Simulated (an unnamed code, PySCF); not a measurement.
# C5H10Si at 4 levels of theory: results, times and hardware

C5H10Si (SMILES C#C[Si](C)(C)C) has 16 atoms, and is taken here as neutral and with spin multiplicity 1. A run at the CCSD(T)/def2-SVP level (138 basis functions) took 59 s in the unnamed code, on 2 threads of an Arm Neoverse N1.

Neighbour distances: Si–C 1.85 to 1.88 Å, C–C 1.22 Å, C–H 1.07 to 1.10 Å. Single points, run with the unnamed code. Hardware for each run: 2 threads of an Arm Neoverse N1.
- MP2 (def2-TZVPP, 337 functions; 10 frozen orbitals): 23 s; energy −485.12645 hartree, correlation energy −0.95929 hartree
- CCSD(T) (def2-SVP, 138 functions; 10 frozen orbitals): 59 s; energy −484.72640 hartree, correlation energy −0.88175 hartree

No cost ratio is given, since the runs differ in settings.

Another geometry was used too. Neighbour distances: Si–C 1.85 to 1.88 Å, C–C 1.22 Å, C–H 1.08 to 1.10 Å. NMR calculation, run with PySCF 2.14.0 (with in-house routines). Settings: pcSseg-1 (159 functions); density fitting; B3LYP. Result: mean C shielding 141.0 ppm, mean H shielding 31.03 ppm, HOMO–LUMO gap 7.86 eV.

Another geometry was used too. Neighbour distances: Si–C 1.86 to 1.91 Å, C–C 1.20 Å, C–H 1.05 to 1.09 Å. Single point, run with the unnamed code. Settings: def2-SVP (138 functions); no search from other starts. r²SCAN-D4 took 5.4 s on 2 threads of an Arm Neoverse N1. Result: energy −485.63019 hartree, HOMO–LUMO gap 6.75 eV.

The CCSD(T)/def2-SVP run was launched with `dft run input.yaml --threads 2 --pin off --max-ram 5220MiB --events-out events.jsonl --progress --plain --runs-dir runs`.

Times are wall-clock times, each measured once on a host shared with other jobs, which makes it rough. The times of the unnamed code are those of a development build of December 2026. Unless noted, its times include a search for a lower state from other starts. The results hold for the settings shown, and need not be converged.
